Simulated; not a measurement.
C2H8AuP: results and run times by method

C2H8AuP has 12 atoms, and is taken here with a charge of +1 and with spin multiplicity 2. A run at the PBE0-D4/def2-TZVP level (187 basis functions) finished in 5.5 s, on 4 threads of an Arm Neoverse V2, building on an earlier run.

Neighbour distances include: Au–P 2.34 Å, C–P 1.84 Å, Au–H 1.61 Å, P–H 1.42 Å. Single points, computed with an electronic-structure code. Settings: def2-TZVP (187 functions); unrestricted; no search from other starts; core potential; started from an earlier run. Each run used 4 threads of an Arm Neoverse V2.

Method     Energy (hartree)  Wall time
PBE-D4     −557.64997        3.4 s
r²SCAN-D4  −557.86206        6.5 s
PBE0-D4    −557.64957        5.5 s

No ratio to PBE-D4 is drawn for r²SCAN-D4 or PBE0-D4, because of a start from an earlier run.

The PBE0-D4 run was launched with:
    dft run in.yaml --threads 4 --pin off --events-out ev --progress --plain --max-ram 3916MiB

Each time is the wall time of a single run on a host shared with other jobs, which makes it rough. The times of the program are those of a development build of December 2026. Results belong to these settings; their convergence is not shown here.
